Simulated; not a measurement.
# What PBE and CCSD(T) cost for BGeH4Cl

BGeH4Cl (SMILES Cl[BH][GeH3]) has 7 atoms, and is taken here as neutral and with spin multiplicity 1. A run at the CCSD(T)/def2-SVP level (84 basis functions) finished in 15 s, on 1 thread of an Arm Neoverse V2. Every run below took under five minutes.

Neighbour distances: B–Ge 2.07 Å, B–Cl 1.74 Å, Ge–H 1.54 Å, B–H 1.19 Å. Single points, run with an electronic-structure code. Settings: def2-SVP (84 functions). Each run used 1 thread of an Arm Neoverse V2.

| Method | Energy (hartree) | Correlation energy (hartree) | HOMO–LUMO gap (eV) | Wall time | Notes |
| --- | --- | --- | --- | --- | --- |
| PBE | −2563.47943 | – | 3.55 | 4.8 s |  |
| SVWN5 | −2559.08097 | – | 3.41 | 3.0 s |  |
| r²SCAN | −2563.98517 | – | 4.13 | 12 s |  |
| HF | −2561.46433 | – | 12.28 | 2.1 s |  |
| B3LYP | −2564.10543 | – | 5.35 | 6.6 s |  |
| PBE0 | −2563.58670 | – | 5.73 | 6.9 s |  |
| ωB97M-V | −2563.87440 | – | 9.94 | 59 s |  |
| B2PLYP | −2563.47538 | – | – | 11 s | 15 frozen orbitals |
| MP2 | −2561.91787 | −0.45354 | – | 2.6 s | 15 frozen orbitals |
| RPA@PBE | −2562.17745 | −0.75135 | – | 12 s | 15 frozen orbitals |
| CCSD(T) | −2561.96622 | −0.50189 | – | 15 s | 15 frozen orbitals |

On like hardware and at like settings, B2PLYP took about 2.2 times as long as PBE, MP2 about 0.54 times and RPA@PBE about 2.4 times. A ratio under one can come from fewer iterations or a quieter host. No ratio to PBE is drawn for r²SCAN or CCSD(T), since the runs differ in settings. MP2 gives 90 % of the correlation energy of CCSD(T).

The CCSD(T) run was launched with `dft run run.yaml --threads 1 --pin off --max-ram 2610MiB --events-out events.jsonl --progress --plain --runs-dir runs`.

Times are wall-clock times, each measured once on a shared host, where other jobs can slow it. The program was a development build of December 2026, and later builds may differ in speed. Unless noted, its times include a search for a lower state from other starts. Results belong to these settings; their convergence is not shown here.
